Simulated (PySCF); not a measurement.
# The cost of calculations on C6H5F2O2

C6H5F2O2 (SMILES FC(F)Oc1cccc[o+]1) has 15 atoms, and is taken here with a charge of +1 and with spin multiplicity 1. An NMR calculation at the PBE0/def2-SVP level (165 basis functions) needed 39 s in PySCF, on 1 thread of an Arm Neoverse N1.

Neighbour distances: C–F 1.31 to 1.33 Å, C–O 1.31 to 1.41 Å, C–C 1.36 to 1.41 Å, C–H 1.08 to 1.11 Å. NMR calculations, run with PySCF 2.14.0 (with in-house routines). Settings: density fitting. Each run used 1 thread of an Arm Neoverse N1.

| Method | Basis | Mean C shielding (ppm) | Mean H shielding (ppm) | HOMO–LUMO gap (eV) | Wall time | Notes |
| --- | --- | --- | --- | --- | --- | --- |
| OPBE | ANO-RCC-VDZP (165 functions) | 51.3 | 23.07 | 3.68 | 3.5 min |  |
| LC-ωPBE | pcSseg-1 (195 functions) | 38.5 | 23.15 | 10.11 | 82 s | also field gradients |
| PBE0 | def2-SVP (165 functions) | 56.2 | 23.46 | 5.56 | 39 s | continuum solvent, chloroform; also field gradients |

No ratio to OPBE/ANO-RCC-VDZP is drawn for LC-ωPBE/pcSseg-1 or PBE0/def2-SVP, since the runs differ in settings.

Times are wall-clock times, each measured once on a shared host, where other jobs can slow it. Results belong to these settings; their convergence is not shown here.
